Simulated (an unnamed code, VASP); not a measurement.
# The cost of calculations on Cs2MoS4

The system is a crystal of composition Cs2MoS4. A relaxation of cell and atoms at the r²SCAN+rVV10 level (7 atoms, 4×4×4 k mesh) finished in 80 s in the unnamed code, on 4 threads of an Arm Neoverse V1.

Starting cell: 7 atoms, space group I-4, edges of 6.777 Å, angles of 112.7°, 112.7° and 103.1°, 33.91 Å³ per atom. Relaxation of cell and atoms, computed with the unnamed code. Settings: plane waves to 500 eV with PAW; a 4×4×4 k mesh; no spin polarisation. r²SCAN+rVV10 took 80 s on 4 threads of an Arm Neoverse V1. Result: relaxed volume 33.58 Å³/atom, gap 1.92 eV.

The cell is the same as at the start above. Single point with forces and stress, run with VASP 6.6.1. Settings: plane waves to 500 eV with PAW (Cs_sv, Mo_sv, S); a 6×6×6 k mesh; no spin polarisation; PBEsol. Result: gap 1.69 eV, pressure 0.0 GPa, largest force 0.018 eV/Å.

The r²SCAN+rVV10 run was launched with `dft run input.yaml --threads 4 --pin off --max-ram 4608MiB --backend cpu --events-out ev --progress --plain --runs-dir out`.

Times are wall-clock times, each measured once on a shared host, where other jobs can slow it. The times of the unnamed code are those of a development build of December 2026. Gaps are read on the k mesh, which can miss the band edges. The results hold for the settings shown, and need not be converged.
